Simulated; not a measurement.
# C4H10AlN at 2 levels of theory: results, times and hardware

C4H10AlN (SMILES CCCC#[N+][AlH3-]) has 16 atoms, and is taken here as neutral and with spin multiplicity 1. A run at the r²SCAN-D4/def2-SVP level (138 basis functions) took 0.80 s, on 4 threads of an Intel Xeon 6975P-C (Granite Rapids). Every run below took under ten seconds.

Neighbour distances include: Al–N 1.99 Å, C–N 1.15 Å, C–C 1.43 to 1.54 Å, Al–H 1.56 to 1.58 Å. Single points, computed with an electronic-structure code. Hardware for each run: 4 threads of an Intel Xeon 6975P-C (Granite Rapids).

| Method | Basis | Energy (hartree) | Wall time | Notes |
| --- | --- | --- | --- | --- |
| r²SCAN-D4 | def2-SVP (138 functions) | −455.20679 | 0.80 s | no search from other starts |
| HF | STO-3G (44 functions) | −448.17726 | 0.12 s |  |

No cost ratio is given, since the runs differ in settings.

The r²SCAN-D4/def2-SVP run was launched with `dft run input.yaml --threads 4 --pin off --max-ram 7830MiB --events-out events.jsonl --progress --plain --runs-dir runs`.

Each time is the wall time of a single run on a host shared with other jobs, which makes it rough. The program was a development build of December 2026, and later builds may differ in speed. Unless noted, its times include a search for a lower state from other starts. Results belong to these settings; their convergence is not shown here.
